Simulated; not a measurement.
# The cost of calculations on In8SbAs7

The system is a periodic cell of composition In8SbAs7. A relaxation of cell and atoms at the r²SCAN level (16 atoms, 4×4×4 k mesh) took 3.2 min, on 8 threads of an Intel Xeon Platinum 8488C (Sapphire Rapids).

Starting cell: 16 atoms, space group P1, edges of 7.484, 7.484 and 8.642 Å, angles of 90°, 106.8° and 99.6°, 28.52 Å³ per atom. Relaxations of cell and atoms, run with an electronic-structure code. Settings: a 4×4×4 k mesh; no spin polarisation.

| Method | Basis | Relaxed volume (Å³/atom) | Gap (eV) | Wall time | Hardware |
| --- | --- | --- | --- | --- | --- |
| PBE | PAW (an earlier set), 420 eV | 30.40 | none | 86 s | 8 threads, Intel Xeon 6975P-C (Granite Rapids) |
| PBEsol | PAW (an earlier set), 420 eV | 28.95 | none | 81 s | 8 threads, Intel Xeon 6975P-C (Granite Rapids) |
| r²SCAN | PAW (an earlier set), 500 eV | 29.27 | none | 3.2 min | 8 threads, Intel Xeon Platinum 8488C (Sapphire Rapids) |

No ratio to PBE is drawn for r²SCAN, since the runs differ in hardware and settings.

The r²SCAN run was launched with `dft run input.yaml --threads 8 --pin off --max-ram 22528MiB --backend cpu --events-out ev --progress --plain --runs-dir out`.

Times are wall-clock times, each measured once on a host shared with other jobs, which makes it rough. The times of the program are those of a development build of December 2026. Results belong to these settings; their convergence is not shown here.
